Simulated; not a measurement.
# The cost of calculations on CH2NS

CH2NS has 5 atoms, and is taken here with a charge of −1 and with spin multiplicity 1. A run at the CCSD(T)/def2-TZVPPD level (159 basis functions) took 16 s, on 2 threads of an Arm Neoverse V2. Every run below took under a minute.

Neighbour distances: C–N 1.16 Å, S–H 1.34 Å, N–H 1.12 Å. No bond of normal length joins CHN and HS, which come within 1.88 Å. Single points, computed with an electronic-structure code. Settings: def2-TZVPPD (159 functions). Each one ran with 2 threads of an Arm Neoverse V2.
- PBE-D4: 1.1 s; energy −492.03909 hartree
- r²SCAN-D4: 2.4 s; energy −492.23762 hartree
- B3LYP-D4: 1.6 s; energy −492.35122 hartree
- PBE0-D4: 1.5 s; energy −492.06810 hartree, HOMO–LUMO gap 5.52 eV
- ωB97M-V: 4.7 s; energy −492.26873 hartree
- CCSD(T) (7 frozen orbitals): 16 s; energy −491.66271 hartree, correlation energy −0.59677 hartree

On like hardware and at like settings, r²SCAN-D4 took about 2.3 times as long as PBE-D4, ωB97M-V about 4.4 times and CCSD(T) about 15 times.

The CCSD(T) run was launched with `dft run in.yaml --threads 2 --pin off --events-out ev --progress --plain --max-ram 4352MiB`.

Each time is the wall time of a single run on a host shared with other jobs, which makes it rough. The program was a development build of December 2026, and later builds may differ in speed. Unless noted, its times include a search for a lower state from other starts. The results hold for the settings shown, and need not be converged.
